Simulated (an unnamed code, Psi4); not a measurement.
C2HF3Ge at 13 levels of theory: results, times and hardware

C2HF3Ge (SMILES C#[C][Ge]([F])([F])[F]) has 7 atoms, and is taken here as neutral and with spin multiplicity 1. A run at the CCSD(T)/def2-TZVPP level (217 basis functions) needed 3.3 min in the unnamed code, on 4 threads of an Arm Neoverse V1.

Neighbour distances: Ge–F 1.70 Å, Ge–C 1.86 Å, C–C 1.20 Å, C–H 1.07 Å. Single points, computed with the unnamed code. Each one ran with 4 threads of an Arm Neoverse V1.

Method        Basis                       Energy (hartree)  Correlation energy (hartree)  HOMO–LUMO gap (eV)  Dipole (D)  Wall time  Notes
LDA           def2-TZVPP (217 functions)  −2447.80255       –                             6.20                –           1.0 s
revPBE-D4     def2-TZVPP (217 functions)  −2453.29137       –                             6.30                –           1.7 s
B97M-V        def2-TZVPP (217 functions)  −2453.07437       –                             6.78                –           8.5 s
r²SCAN-D4     def2-TZVPP (217 functions)  −2453.39355       –                             6.76                3.43        4.6 s      also forces
CAM-B3LYP-D4  def2-TZVPP (217 functions)  −2453.58751       –                             11.03               –           3.3 s
HSE06-D4      def2-TZVPP (217 functions)  −2452.91064       –                             7.72                –           3.0 s
PBE0-D4       def2-TZVPP (217 functions)  −2452.92606       –                             8.51                –           2.6 s
PBE-QIDH      def2-TZVPP (217 functions)  −2452.55496       –                             –                   –           5.5 s      14 frozen orbitals
MP2           def2-QZVPP (404 functions)  −2451.93507       −1.63695                      –                   –           19 s       14 frozen orbitals
RPA@PBE       def2-TZVPP (217 functions)  −2452.06642       −1.91824                      –                   –           4.7 s      14 frozen orbitals
CCSD(T)       def2-TZVPP (217 functions)  −2451.56790       −1.32970                      –                   –           3.3 min    14 frozen orbitals

With matching settings and hardware, PBE-QIDH/def2-TZVPP took about 5.5 times as long as LDA/def2-TZVPP, RPA@PBE/def2-TZVPP about 4.7 times and CCSD(T)/def2-TZVPP about 200 times. No ratio to LDA/def2-TZVPP is drawn for r²SCAN-D4/def2-TZVPP or MP2/def2-QZVPP, since the runs differ in settings.

Neighbour distances: Ge–F 1.70 Å, Ge–C 1.86 Å, C–C 1.20 Å, C–H 1.07 Å. Single points, run with Psi4 1.11. Settings: density fitting. Hardware for each run: 2 threads of an AMD EPYC 7R43 (Zen 3).

Method     Basis                       Energy (hartree)  Correlation energy (hartree)  HOMO–LUMO gap (eV)  Dipole (D)  Notes
PBE-D4     def2-TZVPP (217 functions)  −2452.87393       –                             6.27                3.30
r²SCAN-D4  def2-TZVPP (217 functions)  −2453.39345       –                             6.75                3.43
ωB97M-V    def2-TZVPP (217 functions)  −2453.36193       –                             12.95               3.46
MP2        def2-QZVPP (404 functions)  −2451.93452       −1.63655                      –                   –           14 frozen orbitals; density fitting for correlation

No ratio to PBE-D4/def2-TZVPP is drawn for r²SCAN-D4/def2-TZVPP, ωB97M-V/def2-TZVPP or MP2/def2-QZVPP, since the runs differ in settings.

The CCSD(T)/def2-TZVPP run was launched with:
    dft run in.yaml --threads 4 --pin off --events-out ev --progress --plain --max-ram 10444MiB

Each time is the wall time of a single run on a shared host, where other jobs can slow it. The times of the unnamed code are those of a development build of December 2026. Unless noted, its times include a search for a lower state from other starts. The results hold for the settings shown, and need not be converged.
